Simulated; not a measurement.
# Timings for CH10O2Si3: r²SCAN, CCSD(T) and more

CH10O2Si3 (SMILES CO[Si](O)([SiH3])[SiH3]) has 16 atoms, and is taken here as neutral and with spin multiplicity 1. A run at the CCSD(T)/def2-SVP level (146 basis functions) took 42 s, on 2 threads of an Arm Neoverse V2.

Neighbour distances include: Si–Si 2.35 Å, Si–O 1.67 to 1.68 Å, C–O 1.41 Å, Si–H 1.49 to 1.50 Å. Single points, run with an electronic-structure code. Each run used 2 threads of an Arm Neoverse V2.

| Method | Basis | Energy (hartree) | Correlation energy (hartree) | Wall time | Notes |
| --- | --- | --- | --- | --- | --- |
| MP2 | def2-TZVPP (359 functions) | −1061.43249 | −1.02697 | 17 s | 18 frozen orbitals |
| CCSD(T) | def2-SVP (146 functions) | −1060.76791 | −0.91457 | 42 s | 18 frozen orbitals |

No cost ratio is given, since the runs differ in settings.

Another geometry was used too. Neighbour distances include: Si–Si 2.32 Å, Si–O 1.64 to 1.65 Å, C–O 1.39 Å, Si–H 1.47 Å. Single point, computed with an electronic-structure code. Settings: def2-SVP (146 functions); no search from other starts. r²SCAN-D4 took 3.6 s on 2 threads of an Arm Neoverse V2. Result: energy −1062.49435 hartree, HOMO–LUMO gap 4.99 eV.

The CCSD(T)/def2-SVP run was launched with `dft run input.yaml --threads 2 --pin off --max-ram 5220MiB --events-out events.jsonl --progress --plain --runs-dir runs`.

Each time is the wall time of a single run on a host shared with other jobs, which makes it rough. The times of the program are those of a development build of December 2026. Unless noted, its times include a search for a lower state from other starts. Results belong to these settings; their convergence is not shown here.
